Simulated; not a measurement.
# The cost of calculations on InSi2H5

InSi2H5 has 8 atoms, and is taken here as neutral and with spin multiplicity 1. A run at the r²SCAN-D4/def2-SVP level (87 basis functions) took 0.82 s, on 2 threads of an Intel Xeon 6975P-C (Granite Rapids).

Neighbour distances: In–Si 2.81 Å, Si–H 1.48 to 1.49 Å. No bond of normal length joins InSi2H4 and H, which come within 2.33 Å. Single points, computed with an electronic-structure code. Each one ran with 2 threads of an Intel Xeon 6975P-C (Granite Rapids).
- r²SCAN-D4 (def2-SVP, 87 functions; no search from other starts; core potential): 0.82 s; energy −771.82468 hartree, HOMO–LUMO gap 2.34 eV
- HF (STO-3G, 50 functions): 0.26 s; energy −6256.73772 hartree

No ratio is drawn from the two times, since the runs differ in settings.

The r²SCAN-D4/def2-SVP run was launched with `dft run input.yaml --threads 2 --pin off --max-ram 4350MiB --events-out events.jsonl --progress --plain --runs-dir runs`.

Times are wall-clock times, each measured once on a shared host, where other jobs can slow it. The program was a development build of December 2026, and later builds may differ in speed. Unless noted, its times include a search for a lower state from other starts. The results hold for the settings shown, and need not be converged.
